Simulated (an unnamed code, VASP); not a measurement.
What r²SCAN cost for PtHg2Sb2

The system is a crystal of composition PtHg2Sb2. A relaxation of cell and atoms at the r²SCAN+rVV10 level (10 atoms, 6×6×2 k mesh) needed 78 s in the unnamed code, on 4 threads of an Arm Neoverse V2.

Starting cell: 10 atoms, space group P4/nmm, edges of 4.350, 4.350 and 12.705 Å, angles of 90°, 24.05 Å³ per atom. Relaxation of cell and atoms, run with the unnamed code. Settings: plane waves to 500 eV with PAW; a 6×6×2 k mesh; no spin polarisation. r²SCAN+rVV10 took 78 s on 4 threads of an Arm Neoverse V2. Result: relaxed volume 24.49 Å³/atom, no gap.

The cell is the same as at the start above. Single point with forces and stress, run with VASP 6.6.1. Settings: plane waves to 500 eV with PAW (Hg, Pt, Sb); a 6×6×2 k mesh; no spin polarisation; PBEsol. Result: no gap, pressure 0.1 GPa, largest force 0.028 eV/Å.

The r²SCAN+rVV10 run was launched with:
    dft run input.yaml --threads 4 --pin off --max-ram 4608MiB --backend cpu --events-out ev --progress --plain --runs-dir out

Times are wall-clock times, each measured once on a shared host, where other jobs can slow it. The times of the unnamed code are those of a development build of December 2026. The results hold for the settings shown, and need not be converged.
